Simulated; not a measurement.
# How long does HSE06 take for In15GaAs16?

The system is a periodic cell of composition In15GaAs16. A run at the HSE06 level (64 atoms, 1×1×1 k mesh) took 72 s, on one NVIDIA GB300 GPU and 8 threads of an Arm Neoverse V2. Every run below took under five minutes.

Cell: 64 atoms, space group Cmm2, edges of 12.137 Å, angles of 90°, 27.94 Å³ per atom. Single point with forces, populations and analysis of states, computed with an electronic-structure code. Settings: plane waves to 420 eV with PAW; a 1×1×1 k mesh; no spin polarisation. HSE06 took 72 s on one NVIDIA GB300 GPU and 8 threads of an Arm Neoverse V2. Result: gap 0.48 eV, largest force 0.066 eV/Å.

Starting cell: 64 atoms, edges of 12.123 Å, angles of 90°, 27.84 Å³ per atom. Relaxation of the atoms and part of the cell, run with an electronic-structure code. Further output: populations. Settings: plane waves to 420 eV with PAW; a 1×1×1 shifted k mesh; no spin polarisation. PBEsol took 8.8 s on one NVIDIA GB300 GPU and 8 threads of an Arm Neoverse V2. Result: relaxed volume 27.94 Å³/atom, gap 1.45 eV.

Each time is the wall time of a single run on a host shared with other jobs, which makes it rough. Other jobs may have used the GPU too. The times of the program are those of a development build of December 2026. Gaps are read on the k mesh, which can miss the band edges. Results belong to these settings; their convergence is not shown here.
